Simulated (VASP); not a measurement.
# How long does r²SCAN take for NbNiS4?

The system is a crystal of composition NbNiS4. A run at the r²SCAN level (6 atoms, 10×10×4 k mesh) needed 15 min in VASP, with 1 MPI rank on an Intel Xeon.

Cell: 6 atoms, space group P4/mmm, edges of 3.108, 3.108 and 11.140 Å, angles of 90°, 17.93 Å³ per atom. Single points with forces and stress, run with VASP 6.6.1. Settings: a 10×10×4 k mesh; no spin polarisation.
- PBE (plane waves to 600 eV with PAW (Nb_sv, Ni, S)): 4.7 min with 1 MPI rank on an AMD EPYC (Zen 5); no gap, pressure −0.3 GPa, largest force 0.124 eV/Å
- r²SCAN (plane waves to 660 eV with PAW (Nb_sv, Ni, S)): 15 min with 1 MPI rank on an Intel Xeon; no gap, pressure −1.4 GPa, largest force 0.431 eV/Å

No cost ratio is given, since the runs differ in hardware and settings. The time of r²SCAN includes a first step with PBE, which took 4.4 min.

Each step of the r²SCAN run was launched with `mpirun -np 1 vasp_std > vasp.out`.

Each time is the wall time of a single run on a shared host, where other jobs can slow it. The results hold for the settings shown, and need not be converged.
